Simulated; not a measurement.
# What PBE and r²SCAN cost for KCl

The system is a crystal of composition KCl. A relaxation of cell and atoms at the r²SCAN level (6 atoms, 6×6×6 k mesh) finished in 2.7 min, on 1 thread of an Arm Neoverse V1.

Starting cell: 6 atoms, space group P6/mmm, edges of 6.386, 6.386 and 5.152 Å, angles of 90°, 90° and 120°, 30.33 Å³ per atom. Relaxations of cell and atoms, computed with an electronic-structure code. Settings: a 6×6×6 k mesh; no spin polarisation.

| Method | Basis | Relaxed volume (Å³/atom) | Gap (eV) | Wall time | Hardware | Notes |
| --- | --- | --- | --- | --- | --- | --- |
| PBE | PAW, 420 eV | 35.72 | 3.26 | 47 s | 1 thread, Intel Xeon 6975P-C (Granite Rapids) |  |
| r²SCAN | PAW, 500 eV | 33.97 | 4.18 | 2.7 min | 1 thread, Arm Neoverse V1 | also fields on a grid |

No ratio is drawn from the two times, since the runs differ in hardware and settings.

The r²SCAN run was launched with `dft run input.yaml --threads 1 --pin off --max-ram 3072MiB --backend cpu --events-out ev --progress --plain --runs-dir out`.

Each time is the wall time of a single run on a host shared with other jobs, which makes it rough. The times of the program are those of a development build of December 2026. Gaps are read on the k mesh, which can miss the band edges. The results hold for the settings shown, and need not be converged.
